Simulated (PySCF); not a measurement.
# What LC-ωPBE and PBE0 cost for C3H6BN3Si

C3H6BN3Si (SMILES N#C[SiH2]CB(N)C#N) has 14 atoms, and is taken here as neutral and with spin multiplicity 1. An NMR calculation at the PBE0/pcSseg-1 level (173 basis functions) finished in 18 s in PySCF, on 1 thread of an Intel Xeon 6975P-C (Granite Rapids).

Neighbour distances include: Si–C 1.87 to 1.90 Å, C–N 1.15 Å, B–N 1.38 Å, B–C 1.53 to 1.58 Å. NMR calculations, computed with PySCF 2.14.0 (with in-house routines). Settings: pcSseg-1 (173 functions); density fitting. Each run used 1 thread of an Intel Xeon 6975P-C (Granite Rapids).

| Method | Mean C shielding (ppm) | Mean H shielding (ppm) | HOMO–LUMO gap (eV) | Wall time | Notes |
| --- | --- | --- | --- | --- | --- |
| LC-ωPBE | 101.7 | 28.48 | 12.69 | 27 s |  |
| PBE0 | 100.0 | 28.33 | 7.60 | 18 s | also field gradients |

No ratio is drawn from the two times, since the runs differ in settings.

Times are wall-clock times, each measured once on a shared host, where other jobs can slow it. The results hold for the settings shown, and need not be converged.
